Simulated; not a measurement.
# How long does PBE0 take for Sr4S4?

Sr4S4 has 8 atoms, and is taken here as neutral and with spin multiplicity 3, which need not be its ground state. A run at the PBE0-D4/def2-TZVP level (280 basis functions) needed 90 s, on 4 threads of an Arm Neoverse V1. Every run below took under five minutes.

Neighbour distances: Sr–Sr 4.85 to 4.87 Å, Sr–S 2.70 Å. Single points, run with an electronic-structure code. Settings: def2-TZVP (280 functions); unrestricted; no search from other starts; core potential. Each run used 4 threads of an Arm Neoverse V1.

| Method | Energy (hartree) | Wall time | Notes |
| --- | --- | --- | --- |
| PBE-D4 | −1715.33393 | 41 s | started from an earlier run |
| r²SCAN-D4 | −1715.95706 | 2.6 min | started from an earlier run |
| PBE0-D4 | −1715.41327 | 90 s |  |

No ratio to PBE-D4 is drawn for r²SCAN-D4 or PBE0-D4, because of different settings or a start from an earlier run.

The PBE0-D4 run was launched with `dft run in.yaml --threads 4 --pin off --events-out ev --progress --plain --max-ram 4787MiB`.

Each time is the wall time of a single run on a shared host, where other jobs can slow it. The program was a development build of December 2026, and later builds may differ in speed. Results belong to these settings; their convergence is not shown here.
